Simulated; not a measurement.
# Timings for CH2LiO2: HF and r²SCAN

CH2LiO2 (SMILES [LiH-][O+]=[C]O) has 6 atoms, and is taken here as neutral and with spin multiplicity 2. A run at the r²SCAN-D4/def2-SVP level (61 basis functions) needed 1.8 s, on 2 threads of an Arm Neoverse V2.

Neighbour distances: C–O 1.21 to 1.29 Å, Li–O 1.78 Å, O–H 0.99 Å, Li–H 1.43 Å. Single points, run with an electronic-structure code. Settings: unrestricted. Each run used 2 threads of an Arm Neoverse V2.
- r²SCAN-D4 (def2-SVP, 61 functions; no search from other starts): 1.8 s; energy −196.93986 hartree
- HF (STO-3G, 22 functions): 0.08 s; energy −193.52057 hartree

No ratio is drawn from the two times, since the runs differ in settings.

The r²SCAN-D4/def2-SVP run was launched with `dft run input.yaml --threads 2 --pin off --max-ram 4350MiB --events-out events.jsonl --progress --plain --runs-dir runs`.

Each time is the wall time of a single run on a shared host, where other jobs can slow it. The times of the program are those of a development build of December 2026. Unless noted, its times include a search for a lower state from other starts. The results hold for the settings shown, and need not be converged.
